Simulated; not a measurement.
# Timings for Zn5GaAl2N8: PBEsol and r²SCAN

The system is a crystal of composition Zn5GaAl2N8. A relaxation of cell and atoms at the r²SCAN level (16 atoms, 8×8×8 k mesh) needed 4.2 min, on 2 threads of a virtual AMD Turin (Zen 5).

Starting cell: 16 atoms, space group I-4m2, edges of 6.353 Å, angles of 60°, 11.33 Å³ per atom. Relaxation of cell and atoms, run with an electronic-structure code. Settings: plane waves to 500 eV with PAW; an 8×8×8 k mesh; no spin polarisation. r²SCAN took 4.2 min on 2 threads of a virtual AMD Turin (Zen 5). Result: relaxed volume 11.34 Å³/atom, no gap.

Starting cell: 16 atoms, space group I-4m2, edges of 6.341 Å, angles of 60°, 11.27 Å³ per atom. Relaxation of cell and atoms, run with an electronic-structure code. Further output: fields on a grid. Settings: plane waves to 420 eV with PAW; an 8×8×8 k mesh; no spin polarisation. PBEsol took 3.0 min on 2 threads of an Intel Xeon 6975P-C (Granite Rapids). Result: relaxed volume 11.28 Å³/atom, no gap.

The r²SCAN run was launched with `dft run input.yaml --threads 2 --pin off --max-ram 5120MiB --backend cpu --events-out ev --progress --plain --runs-dir out`.

Each time is the wall time of a single run on a host shared with other jobs, which makes it rough. The times of the program are those of a development build of December 2026. The results hold for the settings shown, and need not be converged.
